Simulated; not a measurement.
# CH2F2Si: results and run times by method

CH2F2Si (SMILES F[CH][SiH+]F) has 6 atoms, and is taken here with a charge of +1 and with spin multiplicity 2. A run at the CCSD(T)/def2-SVP level (70 basis functions) finished in 19 s, on 1 thread of an AMD EPYC (Zen 3). Every run below took under a minute.

Neighbour distances include: Si–F 1.57 Å, Si–C 1.81 Å, C–F 1.28 Å, Si–H 1.47 Å. Single points, computed with an electronic-structure code. Settings: unrestricted. Hardware for each run: 1 thread of an AMD EPYC (Zen 3).

| Method | Basis | Energy (hartree) | Correlation energy (hartree) | Wall time | Notes |
| --- | --- | --- | --- | --- | --- |
| MP2 | def2-TZVPP (163 functions) | −527.38734 | −0.72553 | 9.3 s | 8 frozen orbitals |
| CCSD(T) | def2-SVP (70 functions) | −526.84411 | −0.59800 | 19 s | 8 frozen orbitals |

No ratio is drawn from the two times, since the runs differ in settings.

Another geometry was used too. Neighbour distances include: Si–F 1.57 Å, Si–C 1.84 Å, C–F 1.30 Å, Si–H 1.44 Å. Single point, computed with an electronic-structure code. Settings: def2-SVP (70 functions); unrestricted; no search from other starts. r²SCAN-D4 took 5.4 s on 1 thread of an AMD EPYC (Zen 3). Result: energy −527.73142 hartree.

The CCSD(T)/def2-SVP run was launched with `dft run input.yaml --threads 1 --pin off --max-ram 2610MiB --events-out events.jsonl --progress --plain --runs-dir runs`.

Times are wall-clock times, each measured once on a host shared with other jobs, which makes it rough. The program was a development build of December 2026, and later builds may differ in speed. Unless noted, its times include a search for a lower state from other starts. The results hold for the settings shown, and need not be converged.
